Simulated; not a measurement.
# CH5BCl2Si at 2 levels of theory: results, times and hardware

CH5BCl2Si has 10 atoms, and is taken here as neutral and with spin multiplicity 1. A run at the r²SCAN-D4/def2-SVP level (107 basis functions) finished in 1.0 s, on 2 threads of an Intel Xeon 6975P-C (Granite Rapids).

Neighbour distances include: Si–Cl 2.04 to 2.38 Å, B–Cl 1.96 Å, Si–C 1.91 Å, B–Si 1.94 Å. Single points, run with an electronic-structure code. Hardware for each run: 2 threads of an Intel Xeon 6975P-C (Granite Rapids).

| Method | Basis | Energy (hartree) | HOMO–LUMO gap (eV) | Wall time | Notes |
| --- | --- | --- | --- | --- | --- |
| r²SCAN-D4 | def2-SVP (107 functions) | −1275.36939 | 4.71 | 1.0 s | no search from other starts |
| HF | STO-3G (42 functions) | −1259.54340 | – | 0.14 s |  |

No cost ratio is given, since the runs differ in settings.

The r²SCAN-D4/def2-SVP run was launched with `dft run input.yaml --threads 2 --pin off --max-ram 4350MiB --events-out events.jsonl --progress --plain --runs-dir runs`.

Each time is the wall time of a single run on a shared host, where other jobs can slow it. The times of the program are those of a development build of December 2026. Unless noted, its times include a search for a lower state from other starts. Results belong to these settings; their convergence is not shown here.
